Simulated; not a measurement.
# Timings for Nb3H13O14: PBE, PBE0 and more

Nb3H13O14 has 30 atoms, and is taken here with a charge of −1 and with spin multiplicity 2. A run at the PBE0-D4/def2-TZVP level (632 basis functions) finished in 24 s, on one NVIDIA H100 GPU and 2 threads of an AMD EPYC 7R13 (Zen 3). Every run below took under a minute.

Neighbour distances: Nb–Nb 3.26 to 4.08 Å, Nb–O 1.87 to 2.23 Å, O–H 0.96 to 0.99 Å. Single points, run with an electronic-structure code. Settings: def2-TZVP (632 functions); unrestricted; no search from other starts; density fitting; core potential. Each one ran with one NVIDIA H100 GPU and 2 threads of an AMD EPYC 7R13 (Zen 3).
- BLYP-D4 (started from an earlier run): 22 s; energy −1233.09174 hartree
- PBE-D4 (started from an earlier run): 22 s; energy −1232.25339 hartree
- PBE0-D4: 24 s; energy −1232.07154 hartree

No ratio to PBE-D4 is drawn for PBE0-D4, since the runs differ in settings. The highest filled level lies above zero in at least one run, where the extra charge is then held only by the finite basis. A busy host probably lengthened the runs of BLYP-D4, PBE-D4 and PBE0-D4.

The PBE0-D4 run was launched with `dft run in.yaml --threads 2 --pin off --events-out ev --progress --plain --max-ram 32768MiB --backend cuda --devices 0, --max-vram 18GiB`.

Each time is the wall time of a single run on a host shared with other jobs, which makes it rough. Other jobs may have used the GPU too. The times of the program are those of a development build of December 2026. The results hold for the settings shown, and need not be converged.
